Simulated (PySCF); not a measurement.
# Timings for C8H5S: mPW1PW91 and PBE0

C8H5S (SMILES C#Cc1ccc([S-])cc1) has 14 atoms, and is taken here with a charge of −1 and with spin multiplicity 1. An NMR calculation at the PBE0/pcSseg-0 level (95 basis functions) finished in 15 s in PySCF, on 1 thread of an Arm Neoverse N1. Every run below took under a minute.

Neighbour distances: C–S 1.70 Å, C–C 1.20 to 1.41 Å, C–H 1.05 to 1.09 Å. NMR calculations, run with PySCF 2.14.0 (with in-house routines). Settings: density fitting. Hardware for each run: 1 thread of an Arm Neoverse N1.

| Method | Basis | Mean C shielding (ppm) | Mean H shielding (ppm) | HOMO–LUMO gap (eV) | Wall time | Notes |
| --- | --- | --- | --- | --- | --- | --- |
| PBE0 | pcSseg-0 (95 functions) | 66.1 | 27.45 | 4.03 | 15 s |  |
| mPW1PW91 | pcSseg-1 (185 functions) | 59.9 | 25.19 | 4.39 | 42 s | continuum solvent, acetone |

No ratio is drawn from the two times, since the runs differ in settings.

Times are wall-clock times, each measured once on a shared host, where other jobs can slow it. The results hold for the settings shown, and need not be converged.
